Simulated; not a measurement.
# Timings for SiSbS3: PBE and r²SCAN

The system is a crystal of composition SiSbS3. A run at the r²SCAN level (10 atoms, 6×6×4 k mesh) needed 26 s, on 1 thread of an AMD EPYC 9R45 (Zen 5). Every run below took under a minute.

Cell: 10 atoms, space group C2/m, edges of 6.479, 6.479 and 7.755 Å, angles of 98.1°, 98.1° and 119.9°, 27.09 Å³ per atom. Single points with forces and stress, computed with an electronic-structure code. Settings: no spin polarisation. Each one ran with 1 thread of an AMD EPYC 9R45 (Zen 5).

| Method | Basis | k mesh | Gap (eV) | Pressure (GPa) | Largest force (eV/Å) | Wall time |
| --- | --- | --- | --- | --- | --- | --- |
| PBE | PAW, 420 eV | 4×4×2 | 1.26 | 0.0 | 0.004 | 3.7 s |
| r²SCAN | PAW, 500 eV | 6×6×4 | 1.32 | −1.3 | 0.182 | 26 s |

No cost ratio is given, since the runs differ in settings.

The r²SCAN run was launched with `dft run input.yaml --threads 1 --pin off --max-ram 2560MiB --backend cpu --events-out ev --progress --plain --runs-dir out`.

Each time is the wall time of a single run on a shared host, where other jobs can slow it. The times of the program are those of a development build of December 2026. Gaps are read on the k mesh, which can miss the band edges. The results hold for the settings shown, and need not be converged.
